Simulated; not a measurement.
# The cost of calculations on C2H6Sn

C2H6Sn has 9 atoms, and is taken here with a charge of +1 and with spin multiplicity 2. A run at the CCSD(T)/def2-TZVPP level (196 basis functions) finished in 2.3 min, on 4 threads of an Arm Neoverse V2. Every run below took under five minutes.

Neighbour distances: Sn–C 2.19 Å, C–H 1.09 to 1.10 Å. Single points, run with an electronic-structure code. Settings: unrestricted; core potential. Each run used 4 threads of an Arm Neoverse V2.

| Method | Basis | Energy (hartree) | Correlation energy (hartree) | Wall time | Notes |
| --- | --- | --- | --- | --- | --- |
| PBE-D4 | def2-TZVPP (196 functions) | −293.72989 | – | 2.2 s |  |
| r²SCAN-D4 | def2-TZVPP (196 functions) | −293.87218 | – | 4.9 s |  |
| B3LYP-D4 | def2-TZVPP (196 functions) | −293.93297 | – | 2.5 s |  |
| PBE0-D4 | def2-TZVPP (196 functions) | −293.75046 | – | 2.3 s |  |
| ωB97M-V | def2-TZVPP (196 functions) | −293.73649 | – | 8.5 s |  |
| B2PLYP | def2-TZVPP (196 functions) | −293.55311 | – | 8.0 s | 6 frozen orbitals |
| MP2 | def2-QZVPP (376 functions) | −293.20387 | −0.86964 | 21 s | 6 frozen orbitals |
| CCSD(T) | def2-TZVPP (196 functions) | −293.01707 | −0.68848 | 2.3 min | 6 frozen orbitals |

No ratio to PBE-D4/def2-TZVPP is drawn for the higher levels, because of different settings or searches for a lower state.

The CCSD(T)/def2-TZVPP run was launched with `dft run in.yaml --threads 4 --pin off --events-out ev --progress --plain --max-ram 10444MiB`.

Each time is the wall time of a single run on a shared host, where other jobs can slow it. The program was a development build of December 2026, and later builds may differ in speed. Unless noted, its times include a search for a lower state from other starts. The results hold for the settings shown, and need not be converged.
